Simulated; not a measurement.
# The cost of calculations on C5H6Br2

C5H6Br2 (SMILES BrCC1=CC(Br)C1) has 13 atoms, and is taken here as neutral and with spin multiplicity 1. A run at the r²SCAN-D4/def2-SVP level (164 basis functions) finished in 3.6 s, on 4 threads of an Arm Neoverse V1. Every run below took under ten seconds.

Neighbour distances: C–Br 1.96 to 1.98 Å, C–C 1.34 to 1.55 Å, C–H 1.07 to 1.09 Å. Single points, computed with an electronic-structure code. Hardware for each run: 4 threads of an Arm Neoverse V1.

| Method | Basis | Energy (hartree) | Wall time | Notes |
| --- | --- | --- | --- | --- |
| r²SCAN-D4 | def2-SVP (164 functions) | −5341.50872 | 3.6 s | no search from other starts |
| HF | STO-3G (67 functions) | −5279.80526 | 0.38 s |  |

No ratio is drawn from the two times, since the runs differ in settings.

The r²SCAN-D4/def2-SVP run was launched with `dft run input.yaml --threads 4 --pin off --max-ram 7830MiB --events-out events.jsonl --progress --plain --runs-dir runs`.

Each time is the wall time of a single run on a shared host, where other jobs can slow it. The times of the program are those of a development build of December 2026. Unless noted, its times include a search for a lower state from other starts. The results hold for the settings shown, and need not be converged.
